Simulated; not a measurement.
# What r²SCAN and CCSD(T) cost for GeSiH2OF

GeSiH2OF (SMILES F[SiH]1[O][GeH]1) has 6 atoms, and is taken here as neutral and with spin multiplicity 2. A run at the CCSD(T)/def2-SVP level (88 basis functions) took 26 s, on 2 threads of an Intel Xeon at 2.5 GHz (Skylake/Cascade Lake). Every run below took under a minute.

Neighbour distances include: Ge–Si 2.34 Å, Ge–O 1.95 Å, Si–F 1.62 Å, Si–O 1.64 Å. Single points, run with an electronic-structure code. Settings: unrestricted. Each run used 2 threads of an Intel Xeon at 2.5 GHz (Skylake/Cascade Lake).

| Method | Basis | Energy (hartree) | Correlation energy (hartree) | Wall time | Notes |
| --- | --- | --- | --- | --- | --- |
| MP2 | def2-TZVPP (180 functions) | −2540.73934 | −0.82968 | 12 s | 16 frozen orbitals |
| CCSD(T) | def2-SVP (88 functions) | −2540.00637 | −0.70636 | 26 s | 16 frozen orbitals |

No cost ratio is given, since the runs differ in settings.

Another geometry was used too. Neighbour distances include: Ge–Si 2.53 Å, Ge–O 2.05 Å, Si–F 1.60 Å, Si–O 1.57 Å. Single point, run with an electronic-structure code. Settings: def2-SVP (88 functions); unrestricted; no search from other starts. r²SCAN-D4 took 4.5 s on 2 threads of an Intel Xeon at 2.5 GHz (Skylake/Cascade Lake). Result: energy −2542.19606 hartree.

The CCSD(T)/def2-SVP run was launched with `dft run input.yaml --threads 2 --pin off --max-ram 4350MiB --events-out events.jsonl --progress --plain --runs-dir runs`.

Each time is the wall time of a single run on a shared host, where other jobs can slow it. The times of the program are those of a development build of December 2026. Unless noted, its times include a search for a lower state from other starts. The results hold for the settings shown, and need not be converged.
